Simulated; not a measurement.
# CHLiOSe: results and run times by method

CHLiOSe has 5 atoms, and is taken here as neutral and with spin multiplicity 3, which need not be its ground state. A run at the PBE0/def2-TZVPD level (160 basis functions) finished in 26 s, on 2 threads of an Intel Xeon at 2.5 GHz (Skylake/Cascade Lake). Every run below took under a minute.

Neighbour distances include: C–Se 1.86 Å, Li–Se 2.40 Å, C–O 1.24 Å, Li–O 1.84 Å. Single point, computed with an electronic-structure code. Settings: def2-TZVPD (160 functions); unrestricted. PBE0 took 26 s on 2 threads of an Intel Xeon at 2.5 GHz (Skylake/Cascade Lake). Result: energy −2522.56817 hartree.

Another geometry was used too. Neighbour distances include: C–Se 1.81 Å, Li–Se 2.52 Å, C–O 1.23 Å, Li–O 1.78 Å. Single point, run with an electronic-structure code. Settings: def2-SVP (74 functions); unrestricted; no search from other starts. r²SCAN-D4 took 6.0 s on 2 threads of an Intel Xeon at 2.5 GHz (Skylake/Cascade Lake). Result: energy −2522.48837 hartree.

The PBE0/def2-TZVPD run was launched with `dft run input.yaml --threads 2 --pin off --max-ram 4350MiB --events-out events.jsonl --progress --plain --runs-dir runs`.

Each time is the wall time of a single run on a shared host, where other jobs can slow it. The times of the program are those of a development build of December 2026. Unless noted, its times include a search for a lower state from other starts. The results hold for the settings shown, and need not be converged.
